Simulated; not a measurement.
# Timings for C5H10BCl: r²SCAN, CCSD(T) and more

C5H10BCl (SMILES ClBC1CCCC1) has 17 atoms, and is taken here as neutral and with spin multiplicity 1. A run at the CCSD(T)/def2-SVP level (152 basis functions) took 33 s, on 4 threads of an Arm Neoverse V1.

Neighbour distances include: B–Cl 1.77 Å, C–C 1.54 to 1.55 Å, B–C 1.56 Å, C–H 1.10 to 1.11 Å. Single points, run with an electronic-structure code. Each one ran with 4 threads of an Arm Neoverse V1.
- MP2 (def2-TZVPP, 368 functions; 11 frozen orbitals): 11 s; energy −680.61817 hartree, correlation energy −1.14482 hartree
- CCSD(T) (def2-SVP, 152 functions; 11 frozen orbitals): 33 s; energy −680.11439 hartree, correlation energy −1.03112 hartree

No cost ratio is given, since the runs differ in settings.

Another geometry was used too. Neighbour distances include: B–Cl 1.69 Å, C–C 1.53 to 1.54 Å, B–C 1.58 Å, C–H 1.09 to 1.10 Å. Single point, run with an electronic-structure code. Settings: def2-SVP (152 functions); no search from other starts. r²SCAN-D4 took 2.2 s on 4 threads of an Arm Neoverse V1. Result: energy −681.16232 hartree.

The CCSD(T)/def2-SVP run was launched with `dft run input.yaml --threads 4 --pin off --max-ram 7830MiB --events-out events.jsonl --progress --plain --runs-dir runs`.

Each time is the wall time of a single run on a shared host, where other jobs can slow it. The program was a development build of December 2026, and later builds may differ in speed. Unless noted, its times include a search for a lower state from other starts. The results hold for the settings shown, and need not be converged.
